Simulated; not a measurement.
# Timings for CCl3NSi: wPBEh and B97M-V

CCl3NSi has 6 atoms, and is taken here with a charge of −1 and with spin multiplicity 2. A run at the B97M-V/aug-cc-pVDZ level (154 basis functions) took 45 s, on 4 threads of an Intel Xeon 6975P-C (Granite Rapids). Every run below took under a minute.

Neighbour distances: Si–Cl 2.12 to 2.38 Å, Si–C 1.74 Å, C–N 1.12 Å. The geometry need not be a minimum. Single point, run with an electronic-structure code. Settings: def2-TZVPP (230 functions); restricted open-shell; no search from other starts; density fitting. wPBEh took 8.5 s on 2 threads of an AMD EPYC 7R13 (Zen 3). Result: energy −1762.58044 hartree.

Another geometry was used too. Neighbour distances: Si–Cl 1.97 to 2.04 Å, Si–C 1.85 Å, C–N 1.13 Å. The geometry need not be a minimum. Single point with forces, run with an electronic-structure code. Settings: aug-cc-pVDZ (154 functions); unrestricted. B97M-V took 45 s on 4 threads of an Intel Xeon 6975P-C (Granite Rapids). Result: energy −1762.67950 hartree.

The B97M-V/aug-cc-pVDZ run was launched with `dft run in.yaml --threads 4 --pin off --events-out ev --progress --plain --max-ram 10444MiB`.

Each time is the wall time of a single run on a shared host, where other jobs can slow it. The times of the program are those of a development build of December 2026. Unless noted, its times include a search for a lower state from other starts. Results belong to these settings; their convergence is not shown here.
